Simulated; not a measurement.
# How long does MP2 take for C2H5O?

C2H5O has 8 atoms, and is taken here with a charge of +1 and with spin multiplicity 3, which need not be its ground state. A run at the MP2/def2-QZVPP level (318 basis functions) finished in 33 s, on 4 threads of an Intel Xeon at 2.5 GHz (Skylake/Cascade Lake). Every run below took under five minutes.

Neighbour distances: C–O 1.28 Å, C–C 1.61 Å, C–H 1.09 to 1.13 Å. Single points, run with an electronic-structure code. Settings: unrestricted. Each run used 4 threads of an Intel Xeon at 2.5 GHz (Skylake/Cascade Lake).

| Method | Basis | Energy (hartree) | Correlation energy (hartree) | Wall time | Notes |
| --- | --- | --- | --- | --- | --- |
| LDA | def2-TZVPP | −152.76332 | – | 2.0 s |  |
| PBE-D4 | def2-TZVPP | −153.88221 | – | 3.3 s |  |
| r²SCAN-D4 | def2-TZVPP | −153.98334 | – | 5.6 s |  |
| B3LYP-D4 | def2-TZVPP | −154.07310 | – | 4.4 s |  |
| PBE0-D4 | def2-SVP (67 functions) | −153.71021 | – | 2.0 s |  |
| ωB97M-V | def2-TZVPP | −153.98612 | – | 8.9 s |  |
| B2PLYP | def2-TZVPP | −153.93269 | – | 6.4 s | 3 frozen orbitals |
| MP2 | def2-QZVPP (318 functions) | −153.72565 | −0.54171 | 33 s | 3 frozen orbitals |
| CCSD(T) | def2-TZVPP | −153.74954 | −0.57283 | 78 s | 3 frozen orbitals |

No ratio to PBE-D4/def2-TZVPP is drawn for the higher levels, because of different settings or searches for a lower state.

The MP2/def2-QZVPP run was launched with `dft run input.yaml --threads 4 --pin off --max-ram 10240MiB --backend cpu --events-out ev --progress --plain --runs-dir out`.

Each time is the wall time of a single run on a host shared with other jobs, which makes it rough. The program was a development build of December 2026, and later builds may differ in speed. Unless noted, its times include a search for a lower state from other starts. The results hold for the settings shown, and need not be converged.
